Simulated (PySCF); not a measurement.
# How long does B3LYP take for C5H2BrNO?

C5H2BrNO (SMILES C#Cc1coc(Br)n1) has 10 atoms, and is taken here as neutral and with spin multiplicity 1. A run at the B3LYP/def2-SVP level (140 basis functions) needed 12 s in PySCF, on 1 thread of an Arm Neoverse N1. Every run below took under a minute.

Neighbour distances include: C–Br 1.85 Å, C–O 1.34 to 1.35 Å, C–N 1.29 to 1.38 Å, C–C 1.20 to 1.41 Å. Single point, run with PySCF 2.14.0 (with in-house routines). Settings: def2-SVP (140 functions); density fitting; continuum solvent, water. B3LYP took 12 s on 1 thread of an Arm Neoverse N1. Result: energy −2895.24784 hartree, HOMO–LUMO gap 5.75 eV, dipole 2.45 D.

The geometry is the same as above. NMR calculation, run with PySCF 2.14.0 (with in-house routines). Settings: pcSseg-1 (170 functions); density fitting; continuum solvent, water. KT3 took 24 s on 1 thread of an Arm Neoverse N1. Result: mean C shielding 71.8 ppm, mean H shielding 25.81 ppm, HOMO–LUMO gap 4.23 eV.

Each time is the wall time of a single run on a host shared with other jobs, which makes it rough. Results belong to these settings; their convergence is not shown here.
